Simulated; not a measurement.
# What PBE and CCSD(T) cost for NaGeH3S

NaGeH3S has 6 atoms, and is taken here as neutral and with spin multiplicity 1. A run at the CCSD(T)/def2-TZVPP level (164 basis functions) finished in 46 s, on 2 threads of an Arm Neoverse V1. Every run below took under a minute.

Neighbour distances include: Ge–S 2.44 Å, Na–Ge 2.74 Å, Na–S 2.71 Å, Ge–H 1.57 Å. Single points, computed with an electronic-structure code. Settings: def2-TZVPP (164 functions). Hardware for each run: 2 threads of an Arm Neoverse V1.
- PBE-D4: 2.2 s; energy −2638.73570 hartree
- r²SCAN-D4: 4.9 s; energy −2639.27347 hartree
- B3LYP-D4: 3.1 s; energy −2639.42838 hartree
- PBE0-D4: 3.1 s; energy −2638.83750 hartree, HOMO–LUMO gap 3.64 eV
- ωB97M-V: 13 s; energy −2639.17597 hartree
- CCSD(T) (15 frozen orbitals): 46 s; energy −2637.21151 hartree, correlation energy −0.67092 hartree

On like hardware and at like settings, r²SCAN-D4 took about 2.2 times as long as PBE-D4, ωB97M-V about 5.6 times and CCSD(T) about 20 times.

The CCSD(T) run was launched with `dft run in.yaml --threads 2 --pin off --events-out ev --progress --plain --max-ram 4352MiB`.

Each time is the wall time of a single run on a host shared with other jobs, which makes it rough. The program was a development build of December 2026, and later builds may differ in speed. Unless noted, its times include a search for a lower state from other starts. The results hold for the settings shown, and need not be converged.
